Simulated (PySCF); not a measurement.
# CH3F3SeSi at 5 levels of theory: results, times and hardware

CH3F3SeSi (SMILES FC(F)(F)[Se][SiH3]) has 9 atoms, and is taken here as neutral and with spin multiplicity 1. An NMR calculation at the B3LYP/pcSseg-2 level (292 basis functions) took 45 s in PySCF, on 1 thread of an Intel Xeon Platinum 8488C (Sapphire Rapids).

Neighbour distances: Si–Se 2.30 Å, C–Se 1.96 Å, C–F 1.33 Å, Si–H 1.49 Å. NMR calculations, run with PySCF 2.14.0 (with in-house routines). Settings: pcSseg-2 (292 functions); density fitting. Each run used 1 thread of an Intel Xeon Platinum 8488C (Sapphire Rapids).
- B97-D: 50 s; mean C shielding 29.2 ppm, mean H shielding 26.60 ppm, HOMO–LUMO gap 4.66 eV
- PBE: 65 s; mean C shielding 26.2 ppm, mean H shielding 26.24 ppm, HOMO–LUMO gap 4.62 eV
- B3LYP: 45 s; mean C shielding 29.0 ppm, mean H shielding 26.62 ppm, HOMO–LUMO gap 6.22 eV
- PBE0: 52 s; mean C shielding 36.9 ppm, mean H shielding 26.44 ppm, HOMO–LUMO gap 6.70 eV
- ωB97X-D: 59 s; mean C shielding 37.7 ppm, mean H shielding 26.62 ppm, HOMO–LUMO gap 10.27 eV

On like hardware and at like settings, PBE0 took about 0.80 times as long as PBE. A ratio under one can come from fewer iterations or a quieter host.

Each time is the wall time of a single run on a host shared with other jobs, which makes it rough. The results hold for the settings shown, and need not be converged.
